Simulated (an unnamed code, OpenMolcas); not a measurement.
# C8H6BF3Se: results and run times by method

C8H6BF3Se has 19 atoms, and is taken here with a charge of −1 and with spin multiplicity 2. A run at the PBE0/def2-SVPD level (338 basis functions) needed 17 s in the unnamed code, on 8 threads of an Arm Neoverse V1.

Neighbour distances include: C–Se 1.87 Å, B–Se 1.95 Å, C–F 1.34 Å, C–C 1.23 to 1.51 Å. Single point, run with the unnamed code. Settings: def2-SVPD (338 functions); unrestricted; no search from other starts. PBE0 took 17 s on 8 threads of an Arm Neoverse V1. Result: energy −3032.72320 hartree.

Another geometry was used too. Neighbour distances include: C–Se 1.86 Å, B–Se 1.93 Å, C–F 1.34 to 1.35 Å, C–C 1.21 to 1.50 Å. Single point, computed with OpenMolcas 26.06. Settings: pcseg-0 (142 functions); unrestricted; Cholesky decomposition. HF result: energy −3024.49041 hartree.

⟨S²⟩ of the unrestricted determinant reaches 1.12, against 0.75 for a pure spin state.

The PBE0/def2-SVPD run was launched with `dft run input.yaml --threads 8 --pin off --max-ram 13920MiB --events-out events.jsonl --progress --plain --runs-dir runs`.

Times are wall-clock times, each measured once on a host shared with other jobs, which makes it rough. The unnamed code was a development build of December 2026, and later builds may differ in speed. Results belong to these settings; their convergence is not shown here.
